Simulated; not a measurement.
# The cost of calculations on GeSiO

GeSiO has 3 atoms, and is taken here with a charge of +1 and with spin multiplicity 2. A run at the CCSDT(Q)/cc-pVDZ level (59 basis functions) finished in 51 s, on 1 thread of an Arm Neoverse V1. Every run below took under a minute.

Neighbour distances: Ge–Si 2.44 Å, Ge–O 2.00 Å, Si–O 1.60 Å. Single points, computed with an electronic-structure code. Settings: cc-pVDZ (59 functions). Each run used 1 thread of an Arm Neoverse V1.

| Method | Energy (hartree) | Correlation energy (hartree) | Wall time | Notes |
| --- | --- | --- | --- | --- |
| PBE | −2440.86613 | – | 4.0 s | unrestricted |
| r²SCAN | −2441.31569 | – | 13 s | unrestricted; also forces |
| HF | −2438.86169 | – | 4.0 s | unrestricted |
| B3LYP | −2441.45948 | – | 3.0 s | unrestricted |
| PBE0 | −2440.92995 | – | 3.9 s | unrestricted; also forces |
| r²SCANh | −2441.29914 | – | 6.5 s | unrestricted |
| PBE-QIDH | −2440.41543 | – | 8.0 s | 20 frozen orbitals; unrestricted |
| RPA@PBE | −2439.33564 | −0.51535 | 6.5 s | 20 frozen orbitals; unrestricted |
| SC-NEVPT2(3,3) | −2439.17623 | – | 5.5 s | frozen core; restricted open-shell |
| CCSD(T) | −2439.21001 | −0.34831 | 18 s | 20 frozen orbitals; unrestricted; also forces |
| CCSDT(Q) | −2439.21288 | −0.35118 | 51 s | 20 frozen orbitals; unrestricted |

No ratio to PBE is drawn for the higher levels, because of different settings or searches for a lower state. CCSDT(Q) lies 2.87 millihartree below CCSD(T).

The CCSDT(Q) run was launched with `dft run in.yaml --threads 1 --pin off --events-out ev --progress --plain --max-ram 2393MiB`.

Each time is the wall time of a single run on a shared host, where other jobs can slow it. The times of the program are those of a development build of December 2026. Unless noted, its times include a search for a lower state from other starts. Results belong to these settings; their convergence is not shown here.
